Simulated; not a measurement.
# What HF and r²SCAN cost for CHAlO2

CHAlO2 (SMILES [O]1[C]2=[O+][AlH-]12) has 5 atoms, and is taken here as neutral and with spin multiplicity 1. A run at the r²SCAN-D4/def2-SVP level (65 basis functions) took 0.74 s, on 1 thread of an AMD EPYC 9R45 (Zen 5). Every run below took under ten seconds.

Neighbour distances: Al–O 1.75 Å, Al–C 2.13 Å, C–O 1.33 Å, Al–H 1.51 Å. Single points, computed with an electronic-structure code. Hardware for each run: 1 thread of an AMD EPYC 9R45 (Zen 5).

| Method | Basis | Energy (hartree) | HOMO–LUMO gap (eV) | Wall time | Notes |
| --- | --- | --- | --- | --- | --- |
| r²SCAN-D4 | def2-SVP (65 functions) | −431.21698 | 2.68 | 0.74 s | no search from other starts |
| HF | STO-3G (25 functions) | −424.67328 | – | 0.08 s |  |

No cost ratio is given, since the runs differ in settings.

The r²SCAN-D4/def2-SVP run was launched with `dft run input.yaml --threads 1 --pin off --max-ram 2610MiB --events-out events.jsonl --progress --plain --runs-dir runs`.

Times are wall-clock times, each measured once on a shared host, where other jobs can slow it. The program was a development build of December 2026, and later builds may differ in speed. Unless noted, its times include a search for a lower state from other starts. Results belong to these settings; their convergence is not shown here.
